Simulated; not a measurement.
# What PBE and r²SCAN cost for BP15S24

The system is a supercell of composition BP15S24. A run at the r²SCAN level (40 atoms, 2×2×2 k mesh) needed 1.7 min, on 4 threads of an Arm Neoverse V1. Every run below took under ten minutes.

Starting cell: 40 atoms, edges of 12.902, 9.706 and 12.750 Å, angles of 68.6°, 45.2° and 66.9°, 25.81 Å³ per atom. Relaxation of the atoms, computed with an electronic-structure code. Further output: populations and field gradients. Settings: plane waves to 420 eV with PAW; a 2×2×2 k mesh; no spin polarisation. PBE took 6.3 min on 4 threads of an Arm Neoverse V1. Result: gap 1.85 eV.

Cell: 40 atoms, edges of 12.902, 9.706 and 12.750 Å, angles of 68.6°, 45.2° and 66.9°, 25.81 Å³ per atom. Its atoms' positions may differ from those above. Single point with forces, stress, populations and field gradients, computed with an electronic-structure code. Settings: plane waves to 500 eV with PAW; a 2×2×2 k mesh; no spin polarisation. r²SCAN took 1.7 min on 4 threads of an Arm Neoverse V1. Result: gap 2.17 eV, pressure −0.9 GPa, largest force 0.412 eV/Å.

The r²SCAN run was launched with `dft run input.yaml --threads 4 --pin off --max-ram 8192MiB --backend cpu --events-out ev --progress --plain --runs-dir out`.

Each time is the wall time of a single run on a host shared with other jobs, which makes it rough. The program was a development build of December 2026, and later builds may differ in speed. Gaps lie between the cell's highest filled and lowest empty level on the k mesh. The results hold for the settings shown, and need not be converged.
